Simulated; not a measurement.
# How long does CCSD(T) take for C5H5Al?

C5H5Al (SMILES CC#CC#[C][AlH2]) has 11 atoms, and is taken here as neutral and with spin multiplicity 1. A run at the CCSD(T)/def2-SVP level (113 basis functions) took 12 s, on 2 threads of an Arm Neoverse V1. Every run below took under a minute.

Neighbour distances: Al–C 1.91 Å, C–C 1.22 to 1.45 Å, Al–H 1.58 Å, C–H 1.10 Å. Single points, computed with an electronic-structure code. Hardware for each run: 2 threads of an Arm Neoverse V1.
- MP2 (def2-TZVPP, 267 functions; 10 frozen orbitals): 9.6 s; energy −434.98299 hartree, correlation energy −0.84599 hartree
- CCSD(T) (def2-SVP, 113 functions; 10 frozen orbitals): 12 s; energy −434.61240 hartree, correlation energy −0.77208 hartree

No ratio is drawn from the two times, since the runs differ in settings.

Another geometry was used too. Neighbour distances: Al–C 1.93 Å, C–C 1.21 to 1.44 Å, Al–H 1.55 Å, C–H 1.09 Å. Single point, run with an electronic-structure code. Settings: def2-SVP (113 functions); no search from other starts. r²SCAN-D4 took 2.9 s on 2 threads of an Arm Neoverse V1. Result: energy −435.48041 hartree.

The CCSD(T)/def2-SVP run was launched with `dft run input.yaml --threads 2 --pin off --max-ram 4350MiB --events-out events.jsonl --progress --plain --runs-dir runs`.

Each time is the wall time of a single run on a host shared with other jobs, which makes it rough. The program was a development build of December 2026, and later builds may differ in speed. Unless noted, its times include a search for a lower state from other starts. Results belong to these settings; their convergence is not shown here.
